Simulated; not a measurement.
# What r²SCAN and PBE0 cost for C2H6ClO2Sc

C2H6ClO2Sc has 12 atoms, and is taken here as neutral and with spin multiplicity 3, which need not be its ground state. A run at the PBE0/def2-SVPD level (195 basis functions) needed 77 s, on 2 threads of an Arm Neoverse V2. Every run below took under five minutes.

Neighbour distances: Sc–Cl 2.32 Å, Sc–O 1.84 Å, C–O 1.38 Å, C–H 1.11 Å. Single point, run with an electronic-structure code. Settings: def2-SVPD (195 functions); unrestricted. PBE0 took 77 s on 2 threads of an Arm Neoverse V2. Result: energy −1450.22546 hartree.

Another geometry was used too. Neighbour distances: Sc–Cl 2.33 Å, Sc–O 1.85 Å, C–O 1.39 Å, C–H 1.11 Å. Single point, computed with an electronic-structure code. Settings: def2-SVP (135 functions); unrestricted; no search from other starts. r²SCAN-D4 took 11 s on 2 threads of an Arm Neoverse V2. Result: energy −1450.63478 hartree.

The PBE0/def2-SVPD run was launched with `dft run input.yaml --threads 2 --pin off --max-ram 6090MiB --events-out events.jsonl --progress --plain --runs-dir runs`.

Times are wall-clock times, each measured once on a shared host, where other jobs can slow it. The times of the program are those of a development build of December 2026. Unless noted, its times include a search for a lower state from other starts. Results belong to these settings; their convergence is not shown here.
